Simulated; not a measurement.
# The cost of calculations on GaBNH7O

GaBNH7O (SMILES B[NH2+][GaH2-][OH]) has 11 atoms, and is taken here as neutral and with spin multiplicity 1. A run at the r²SCAN-D4/def2-SVP level (109 basis functions) took 1.5 s, on 2 threads of an Intel Xeon at 2.7 GHz.

Neighbour distances include: Ga–O 1.71 Å, Ga–N 2.34 Å, B–N 1.41 Å, Ga–H 1.54 to 1.55 Å. Single points, run with an electronic-structure code. Each run used 2 threads of an Intel Xeon at 2.7 GHz.

| Method | Basis | Energy (hartree) | Wall time | Notes |
| --- | --- | --- | --- | --- |
| r²SCAN-D4 | def2-SVP (109 functions) | −2083.45676 | 1.5 s | no search from other starts |
| HF | STO-3G (40 functions) | −2056.92832 | 0.25 s |  |

No cost ratio is given, since the runs differ in settings.

The r²SCAN-D4/def2-SVP run was launched with `dft run input.yaml --threads 2 --pin off --max-ram 4350MiB --events-out events.jsonl --progress --plain --runs-dir runs`.

Each time is the wall time of a single run on a shared host, where other jobs can slow it. The times of the program are those of a development build of December 2026. Unless noted, its times include a search for a lower state from other starts. Results belong to these settings; their convergence is not shown here.
